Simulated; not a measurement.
# How long does r²SCAN take for Co2O3?

The system is a crystal of composition Co2O3. A run at the r²SCAN level (5 atoms, 12×12×4 k mesh) took 8.1 s, on 1 thread of an Intel Xeon 6975P-C (Granite Rapids). Every run below took under a minute.

Cell: 5 atoms, space group P-3m1, edges of 2.774, 2.774 and 7.827 Å, angles of 90°, 90° and 120°, 10.43 Å³ per atom. Single points with forces and stress, run with an electronic-structure code. Settings: a 12×12×4 k mesh; no spin polarisation. Each one ran with 1 thread of an Intel Xeon 6975P-C (Granite Rapids).

| Method | Basis | Gap (eV) | Pressure (GPa) | Largest force (eV/Å) | Wall time | Notes |
| --- | --- | --- | --- | --- | --- | --- |
| PBE | PAW, 420 eV | none | 0.0 | 0.000 | 35 s | also bands on a path, DOS, Bader charges, populations and fields on a grid |
| r²SCAN | PAW, 500 eV | 0.53 | −6.6 | 0.672 | 8.1 s |  |

No cost ratio is given, since the runs differ in settings.

The r²SCAN run was launched with `dft run input.yaml --threads 1 --pin off --max-ram 2560MiB --backend cpu --events-out ev --progress --plain --runs-dir out`.

Times are wall-clock times, each measured once on a host shared with other jobs, which makes it rough. The times of the program are those of a development build of December 2026. Gaps are read on the k mesh, which can miss the band edges. Results belong to these settings; their convergence is not shown here.
